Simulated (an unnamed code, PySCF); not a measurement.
# What r²SCAN cost for C3H7GeNO2

C3H7GeNO2 (SMILES COC[O][GeH2][C]#N) has 14 atoms, and is taken here as neutral and with spin multiplicity 1.

Neighbour distances include: Ge–O 1.77 Å, Ge–C 1.93 Å, C–O 1.37 to 1.41 Å, C–N 1.14 Å. Single points, computed with the unnamed code. Each one ran with 2 threads of an Intel Xeon at 2.7 GHz.

| Method | Basis | Energy (hartree) | Wall time | Notes |
| --- | --- | --- | --- | --- |
| r²SCAN-D4 | def2-SVP (151 functions) | −2400.01911 | 2.6 s | no search from other starts |
| HF | STO-3G (55 functions) | −2369.50295 | 0.70 s |  |

No cost ratio is given, since the runs differ in settings.

Another geometry was used too. Neighbour distances include: Ge–O 1.79 Å, Ge–C 1.92 Å, C–O 1.40 to 1.41 Å, C–N 1.15 Å. NMR calculation, run with PySCF 2.14.0 (with in-house routines). Settings: pcSseg-1 (178 functions); density fitting; continuum solvent, cyclohexane; PBE0. Result: mean C shielding 90.3 ppm, mean H shielding 27.13 ppm, HOMO–LUMO gap 7.37 eV.

The r²SCAN-D4/def2-SVP run was launched with `dft run input.yaml --threads 2 --pin off --max-ram 5220MiB --events-out events.jsonl --progress --plain --runs-dir runs`.

Times are wall-clock times, each measured once on a shared host, where other jobs can slow it. The unnamed code was a development build of December 2026, and later builds may differ in speed. Unless noted, its times include a search for a lower state from other starts. Results belong to these settings; their convergence is not shown here.
